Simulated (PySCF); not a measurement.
# Timings for C4H7O3S: ωB97X and PBE0

C4H7O3S (SMILES C=CCCS(=O)(=O)[O-]) has 15 atoms, and is taken here with a charge of −1 and with spin multiplicity 1. An NMR calculation at the PBE0/pcSseg-1 level (178 basis functions) took 21 s in PySCF, on 1 thread of an Arm Neoverse V2. Every run below took under a minute.

Neighbour distances: S–O 1.46 Å, C–S 1.84 Å, C–C 1.32 to 1.51 Å, C–H 1.08 to 1.09 Å. NMR calculations, computed with PySCF 2.14.0 (with in-house routines). Settings: density fitting.

| Method | Basis | Mean C shielding (ppm) | Mean H shielding (ppm) | HOMO–LUMO gap (eV) | Wall time | Hardware | Notes |
| --- | --- | --- | --- | --- | --- | --- | --- |
| PBE0 | pcSseg-1 (178 functions) | 95.1 | 28.06 | 5.47 | 21 s | 1 thread, Arm Neoverse V2 | also field gradients |
| ωB97X | 6-31G* (130 functions) | 116.2 | 29.12 | 10.30 | 18 s | 1 thread, Arm Neoverse V1 |  |

No cost ratio is given, since the runs differ in hardware and settings.

Times are wall-clock times, each measured once on a shared host, where other jobs can slow it. The results hold for the settings shown, and need not be converged.
